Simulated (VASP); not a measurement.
# CsRuBr3 at 2 levels of theory: results, times and hardware

The system is a crystal of composition CsRuBr3. A run at the r²SCAN+U level (10 atoms, 6×6×6 k mesh) finished in 37 min in VASP, with 1 MPI rank on an AMD EPYC (Zen 5).

Cell: 5 atoms, space group Pm-3m, edges of 5.131 Å, angles of 90°, 27.02 Å³ per atom. Single point, run with VASP 6.6.1. Settings: plane waves to 520 eV with PAW (Br, Cs_sv, Ru_pv); a 4×4×4 k mesh; no spin polarisation. PBEsol took 25 s with 1 MPI rank on an Intel Xeon 6975P-C (Granite Rapids). Result: no gap, pressure 0.1 GPa.

Another cell: 10 atoms, space group Pm-3m, edges of 6.811 Å, angles of 60°, 60° and 90°, 22.34 Å³ per atom. Single point with fields on a grid, computed with VASP 6.6.1. Settings: plane waves to 550 eV with PAW (Br, Cs_sv, Ru_pv); a 6×6×6 k mesh; no spin polarisation. r²SCAN+U (U = 1.57 eV on Ru) took 37 min with 1 MPI rank on an AMD EPYC (Zen 5). Result: no gap, pressure 20.4 GPa.

The time of r²SCAN+U includes a first step with PBE, which took 7.4 min.

Each step of the r²SCAN+U run was launched with `mpirun -np 1 vasp_std > vasp.out`.

Times are wall-clock times, each measured once on a shared host, where other jobs can slow it. The results hold for the settings shown, and need not be converged.
